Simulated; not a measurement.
TiZn16O16 at 3 levels of theory: results, times and hardware

The system is a supercell of composition TiZn16O16 with a charge of +1 per cell. A run at the r²SCAN level (33 atoms, 1×1×1 shifted k mesh) took 15 s, on 8 threads of an Intel Xeon Platinum 8559C (Emerald Rapids). Every run below took under a minute.

Cell: 33 atoms, edges of 6.560, 6.560 and 10.588 Å, angles of 90°, 90° and 120°, 11.96 Å³ per atom. Single points with forces, run with an electronic-structure code. Settings: a 1×1×1 shifted k mesh; spin-polarised; total moment held. Each run used 8 threads of an Intel Xeon Platinum 8559C (Emerald Rapids).

Method  Basis                         Gap (eV)  Largest force (eV/Å)  Net moment (μB)  Wall time
LDA     PAW (an earlier set), 420 eV  0.11      –                     1.00             7.5 s
PBE     PAW (an earlier set), 550 eV  0.18      0.022                 1.00             9.9 s
r²SCAN  PAW (an earlier set), 500 eV  0.31      0.350                 1.00             15 s

No ratio to PBE is drawn for r²SCAN, since the runs differ in settings.

The r²SCAN run was launched with:
    dft run input.yaml --threads 8 --pin off --max-ram 19783MiB --backend cpu --events-out ev --progress --plain --runs-dir out

Each time is the wall time of a single run on a shared host, where other jobs can slow it. The program was a development build of December 2026, and later builds may differ in speed. With spin, its times can include a search for a lower state. Gaps lie between the cell's highest filled and lowest empty level on the k mesh. The 1×1×1 mesh is coarse, and a denser one would cost more. Some runs may not have reached the lowest state. Results belong to these settings; their convergence is not shown here.
